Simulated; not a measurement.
# How long does PBE0 take for ZnBHS?

ZnBHS has 4 atoms, and is taken here as neutral and with spin multiplicity 1. A geometry optimisation at the PBE0-D4/def2-TZVP level (122 basis functions) took 23 s, on 2 threads of an Arm Neoverse V2. Every run below took under a minute.

Neighbour distances at the start: Zn–B 2.42 Å, B–S 1.65 Å, B–H 1.21 Å. Geometry optimisation, run with an electronic-structure code. Settings: def2-TZVP (122 functions). PBE0-D4 took 23 s on 2 threads of an Arm Neoverse V2. Result: energy −2202.63867 hartree, dipole 1.28 D.

Neighbour distances at the start: Zn–B 2.04 Å, B–S 1.61 Å, B–H 1.15 Å. Geometry optimisation, run with an electronic-structure code. Settings: def2-SVP (68 functions). PBE-D4 took 8.0 s on 2 threads of an Arm Neoverse V2. Result: energy −2202.15497 hartree, dipole 2.28 D.

The PBE0-D4/def2-TZVP run was launched with `dft run in.yaml --threads 2 --pin off --events-out ev --progress --plain --max-ram 4352MiB`.

Times are wall-clock times, each measured once on a shared host, where other jobs can slow it. The times of the program are those of a development build of December 2026. Unless noted, its times include a search for a lower state from other starts. The results hold for the settings shown, and need not be converged.
